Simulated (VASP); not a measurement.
# What PBEsol and HSE06 cost for FeGa11As12

The system is a supercell of composition FeGa11As12. A run at the HSE06 level (24 atoms, 2×2×2 k mesh) took 27 min in VASP, with 4 MPI ranks on an Intel Xeon 6975P-C (Granite Rapids).

Cell: 24 atoms, edges of 11.993, 7.996 and 7.996 Å, angles of 60°, 22.59 Å³ per atom. Single points with forces, stress and populations, run with VASP 6.6.1. Settings: plane waves to 350 eV with PAW (As, Fe, Ga_d); a 2×2×2 k mesh; spin-polarised; symmetry off; total moment held. Each one ran with 4 MPI ranks on an Intel Xeon 6975P-C (Granite Rapids).

| Method | Largest force (eV/Å) | Net moment (μB) | Wall time | Notes |
| --- | --- | --- | --- | --- |
| PBEsol+U | 0.260 | 3.00 | 8.8 min | U = 4 eV on Fe |
| HSE06 | 0.180 | 5.00 | 27 min | PRECFOCK = Fast; NKRED = 2 |

No ratio is drawn from the two times, since the runs differ in settings. The time of HSE06 includes a first step with PBE, which took 4.0 min.

Each step of the HSE06 run was launched with `mpirun -np 4 vasp_std > vasp.out`.

Each time is the wall time of a single run on a host shared with other jobs, which makes it rough. The results hold for the settings shown, and need not be converged.
